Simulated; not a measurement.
# The cost of calculations on C16H10S2Se4

C16H10S2Se4 (SMILES Sc1ccc(-c2ccc(-c3ccc(-c4ccc(S)[se]4)[se]3)[se]2)[se]1) has 32 atoms, and is taken here as neutral and with spin multiplicity 3, which need not be its ground state. A run at the PBE0-D4/def2-TZVP level (822 basis functions) finished in 32 s, on one NVIDIA H100 GPU and 2 threads of an AMD EPYC 7R13 (Zen 3). Every run below took under a minute.

Neighbour distances include: C–Se 1.89 to 1.91 Å, C–S 1.76 Å, C–C 1.39 to 1.44 Å, S–H 1.36 Å. Single points, run with an electronic-structure code. Settings: def2-TZVP (822 functions); unrestricted; no search from other starts; density fitting. Each one ran with one NVIDIA H100 GPU and 2 threads of an AMD EPYC 7R13 (Zen 3).

| Method | Energy (hartree) | Wall time | Notes |
| --- | --- | --- | --- |
| PBE-D4 | −11015.99497 | 16 s | started from an earlier run |
| PBE0-D4 | −11016.37237 | 32 s |  |

No ratio is drawn from the two times, since the runs differ in settings.

The PBE0-D4 run was launched with `dft run in.yaml --threads 2 --pin off --events-out ev --progress --plain --max-ram 32768MiB --backend cuda --devices 0, --max-vram 18GiB`.

Times are wall-clock times, each measured once on a shared host, where other jobs can slow it. Other jobs may have used the GPU too. The times of the program are those of a development build of December 2026. The results hold for the settings shown, and need not be converged.
